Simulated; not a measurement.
# C6H12O: results and run times by method

C6H12O (SMILES OC1CCCCC1) has 19 atoms, and is taken here as neutral and with spin multiplicity 3, which need not be its ground state. A run at the B3LYP-D4/def2-TZVP level (289 basis functions) needed 41 s, on 8 threads of an AMD EPYC (Zen 3).

Neighbour distances: C–O 1.43 Å, C–C 1.53 Å, O–H 0.96 Å, C–H 1.09 to 1.10 Å. Single point with forces, run with an electronic-structure code. Settings: def2-TZVP (289 functions); unrestricted. B3LYP-D4 took 41 s on 8 threads of an AMD EPYC (Zen 3). Result: energy −310.99668 hartree, dipole 3.57 D.

Another geometry was used too. Neighbour distances: C–O 1.41 Å, C–C 1.52 to 1.53 Å, O–H 0.96 Å, C–H 1.09 to 1.10 Å. Single point, run with an electronic-structure code. Settings: def2-SVP (158 functions); unrestricted; no search from other starts. r²SCAN-D4 took 2.3 s on 4 threads of an Intel Xeon 6975P-C (Granite Rapids). Result: energy −310.42306 hartree.

The B3LYP-D4/def2-TZVP run was launched with `dft run input.yaml --threads 8 --pin off --max-ram 22528MiB --backend cpu --events-out ev --progress --plain --runs-dir out`.

Each time is the wall time of a single run on a shared host, where other jobs can slow it. The program was a development build of December 2026, and later builds may differ in speed. Unless noted, its times include a search for a lower state from other starts. The results hold for the settings shown, and need not be converged.
